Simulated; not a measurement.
# How long does PBE0 take for C4H12O4SW?

C4H12O4SW has 22 atoms, and is taken here as neutral and with spin multiplicity 1. A run at the PBE0-D4/def2-TZVPD level (505 basis functions) finished in 36 s, on 4 threads of an Arm Neoverse V1.

Neighbour distances: W–S 2.19 Å, W–O 1.98 Å, C–O 1.40 Å, C–H 1.12 Å. Single points, computed with an electronic-structure code. Settings: def2-TZVPD (505 functions); no search from other starts; core potential. Each one ran with 4 threads of an Arm Neoverse V1.
- PBE-D4 (started from an earlier run): 17 s; energy −925.56440 hartree, HOMO–LUMO gap 2.19 eV
- BHLYP-D4 (started from an earlier run): 56 s; energy −925.78633 hartree, HOMO–LUMO gap 6.21 eV
- PBE0-D4: 36 s; energy −925.52594 hartree, HOMO–LUMO gap 4.15 eV

No ratio to PBE-D4 is drawn for BHLYP-D4 or PBE0-D4, because of different settings or a start from an earlier run.

The PBE0-D4 run was launched with `dft run in.yaml --threads 4 --pin off --events-out ev --progress --plain --max-ram 6963MiB`.

Times are wall-clock times, each measured once on a host shared with other jobs, which makes it rough. The program was a development build of December 2026, and later builds may differ in speed. Results belong to these settings; their convergence is not shown here.
